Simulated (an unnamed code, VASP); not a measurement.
# Al32N33 at 2 levels of theory: results, times and hardware

The system is a supercell of composition Al32N33 with a charge of −2 per cell. A run at the HSE06 level (65 atoms, 1×1×1 shifted k mesh) finished in 4.0 min in the unnamed code, on 7 threads of an Arm Neoverse V2.

Cell: 65 atoms, edges of 8.755 Å, angles of 90°, 10.33 Å³ per atom. Single point with forces, populations and analysis of states, run with the unnamed code. Settings: plane waves to 420 eV with PAW; a 1×1×1 shifted k mesh; spin-polarised; symmetry off. HSE06 took 4.0 min on 7 threads of an Arm Neoverse V2. Result: gap 0.72 eV, largest force 0.256 eV/Å, net moment 1.00 μB.

At one k point in this cell, the results of HSE06 may be off.

The cell is the same as above. Single point with forces, stress, populations and fields on a grid, computed with VASP 6.6.1. Settings: plane waves to 520 eV with PAW (Al, N); a 1×1×1 shifted k mesh; spin-polarised; symmetry off. PBEsol result: largest force 0.262 eV/Å, net moment 0.87 μB.

A busy host probably lengthened the run of PBEsol.

The HSE06 run was launched with `dft run in.yaml --threads 7 --pin off --max-ram 13300MiB --runs-dir r --events-out ev --progress --plain`.

Each time is the wall time of a single run on a shared host, where other jobs can slow it. The unnamed code was a development build of December 2026, and later builds may differ in speed. With spin, its times can include a search for a lower state. Gaps lie between the cell's highest filled and lowest empty level on the k mesh. The 1×1×1 mesh is coarse, and a denser one would cost more. Results belong to these settings; their convergence is not shown here.
